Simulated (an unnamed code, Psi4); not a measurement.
# C2H6Sn at 13 levels of theory: results, times and hardware

C2H6Sn (SMILES [CH3][Sn][CH3]) has 9 atoms, and is taken here as neutral and with spin multiplicity 1. A run at the CCSD(T)/def2-TZVPP level (196 basis functions) needed 36 s in the unnamed code, on 4 threads of an Arm Neoverse V2.

Neighbour distances: Sn–C 2.19 Å, C–H 1.09 to 1.10 Å. Single points, computed with the unnamed code. Settings: core potential. Hardware for each run: 4 threads of an Arm Neoverse V2.

| Method | Basis | Energy (hartree) | Correlation energy (hartree) | HOMO–LUMO gap (eV) | Dipole (D) | Wall time | Notes |
| --- | --- | --- | --- | --- | --- | --- | --- |
| LDA | def2-TZVPP (196 functions) | −293.01734 | – | 1.85 | – | 0.70 s |  |
| BLYP-D4 | def2-TZVPP (196 functions) | −294.04824 | – | 1.85 | – | 1.1 s |  |
| B97M-V | def2-TZVPP (196 functions) | −294.13246 | – | 2.10 | – | 4.1 s |  |
| r²SCAN-D4 | def2-TZVPP (196 functions) | −294.16161 | – | 2.27 | 0.28 | 2.1 s | also forces |
| HSE06-D4 | def2-TZVPP (196 functions) | −294.03449 | – | 2.87 | – | 1.4 s |  |
| LC-ωPBE | def2-TZVPP (196 functions) | −294.11259 | – | 8.07 | – | 1.2 s |  |
| PBE0-D4 | def2-TZVPP (196 functions) | −294.04170 | – | 3.62 | – | 1.3 s |  |
| B2PLYP | def2-TZVPP (196 functions) | −293.84604 | – | – | – | 2.4 s | 6 frozen orbitals |
| MP2 | def2-mTZVPP (104 functions) | −293.09357 | −0.51586 | – | – | 3.5 s | no frozen orbitals; no search from other starts; also forces |
| RPA@PBE | def2-TZVPP (196 functions) | −293.61696 | −1.06549 | – | – | 3.1 s | 6 frozen orbitals |
| CCSD(T) | def2-TZVPP (196 functions) | −293.31223 | −0.72499 | – | – | 36 s | 6 frozen orbitals |

With matching settings and hardware, B2PLYP/def2-TZVPP took about 2.2 times as long as BLYP-D4/def2-TZVPP, RPA@PBE/def2-TZVPP about 2.9 times and CCSD(T)/def2-TZVPP about 34 times. No ratio to BLYP-D4/def2-TZVPP is drawn for r²SCAN-D4/def2-TZVPP or MP2/def2-mTZVPP, since the runs differ in settings.

Neighbour distances: Sn–C 2.19 Å, C–H 1.09 to 1.10 Å. Single points, computed with Psi4 1.11. Settings: density fitting; core potential. Each run used 2 threads of an AMD EPYC 7R43 (Zen 3).

| Method | Basis | Energy (hartree) | Correlation energy (hartree) | HOMO–LUMO gap (eV) | Dipole (D) | Notes |
| --- | --- | --- | --- | --- | --- | --- |
| PBE-D4 | def2-TZVPP (196 functions) | −294.01929 | – | 1.93 | 0.23 |  |
| r²SCAN-D4 | def2-TZVPP (196 functions) | −294.16184 | – | 2.27 | 0.28 |  |
| B3LYP-D4 | def2-TZVPP (196 functions) | −294.22844 | – | 3.21 | 0.10 |  |
| MP2 | def2-QZVPP (376 functions) | −293.50405 | −0.91118 | – | – | 6 frozen orbitals; density fitting for correlation |
| CCSD(T) | def2-TZVPP (196 functions) | −293.31244 | −0.72526 | – | – | 6 frozen orbitals; density fitting for correlation |

No ratio to PBE-D4/def2-TZVPP is drawn for the higher levels, since the runs differ in settings.

The CCSD(T)/def2-TZVPP (unnamed code) run was launched with `dft run in.yaml --threads 4 --pin off --events-out ev --progress --plain --max-ram 10444MiB`.

Times are wall-clock times, each measured once on a host shared with other jobs, which makes it rough. The unnamed code was a development build of December 2026, and later builds may differ in speed. Unless noted, its times include a search for a lower state from other starts. Results belong to these settings; their convergence is not shown here.
